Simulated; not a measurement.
# C2H3AlSn: results and run times by method

C2H3AlSn has 7 atoms, and is taken here as neutral and with spin multiplicity 1. A run at the r²SCAN-D4/def2-SVP level (87 basis functions) took 2.2 s, on 1 thread of an Intel Xeon Platinum 8259CL (Cascade Lake). Every run below took under ten seconds.

Neighbour distances include: Al–Sn 2.68 Å, Sn–C 2.21 Å, Al–C 2.31 Å, C–C 1.22 Å. Single points, computed with an electronic-structure code. Each one ran with 1 thread of an Intel Xeon Platinum 8259CL (Cascade Lake).
- r²SCAN-D4 (def2-SVP, 87 functions; no search from other starts; core potential): 2.2 s; energy −534.51228 hartree
- HF (STO-3G, 49 functions): 0.99 s; energy −6278.71767 hartree

No cost ratio is given, since the runs differ in settings.

The r²SCAN-D4/def2-SVP run was launched with `dft run input.yaml --threads 1 --pin off --max-ram 2610MiB --events-out events.jsonl --progress --plain --runs-dir runs`.

Each time is the wall time of a single run on a shared host, where other jobs can slow it. The times of the program are those of a development build of December 2026. Unless noted, its times include a search for a lower state from other starts. The results hold for the settings shown, and need not be converged.
